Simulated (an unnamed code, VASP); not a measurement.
# MgTiO3: results and run times by method

The system is a crystal of composition MgTiO3. A run at the r²SCAN+U level (10 atoms, 6×6×6 k mesh) needed 62 min in VASP, with 1 MPI rank on an AMD EPYC 7R13 (Zen 3).

Starting cell: 10 atoms, space group R-3, edges of 5.471 Å, angles of 55.1°, 10.25 Å³ per atom. Relaxation of cell and atoms, computed with the unnamed code. Settings: plane waves to 420 eV with PAW; a 6×6×6 k mesh; no spin polarisation; PBE. Result: relaxed volume 10.51 Å³/atom, gap 3.62 eV.

Another cell: 10 atoms, space group R-3, edges of 5.493 Å, angles of 55°, 10.35 Å³ per atom. Single point with forces and stress, run with VASP 6.6.1. Settings: plane waves to 660 eV with PAW (Mg, O, Ti_sv); a 6×6×6 k mesh; no spin polarisation. r²SCAN+U (U = 3.74 eV on Ti) took 62 min with 1 MPI rank on an AMD EPYC 7R13 (Zen 3). Result: gap 4.56 eV, pressure 2.7 GPa, largest force 0.732 eV/Å.

The forces show that the atoms are well away from equilibrium. The time of r²SCAN+U includes a first step with PBE, which took 12 min.

Each step of the r²SCAN+U run was launched with `mpirun -np 1 vasp_std > vasp.out`.

Times are wall-clock times, each measured once on a host shared with other jobs, which makes it rough. Gaps are read on the k mesh, which can miss the band edges. The results hold for the settings shown, and need not be converged.
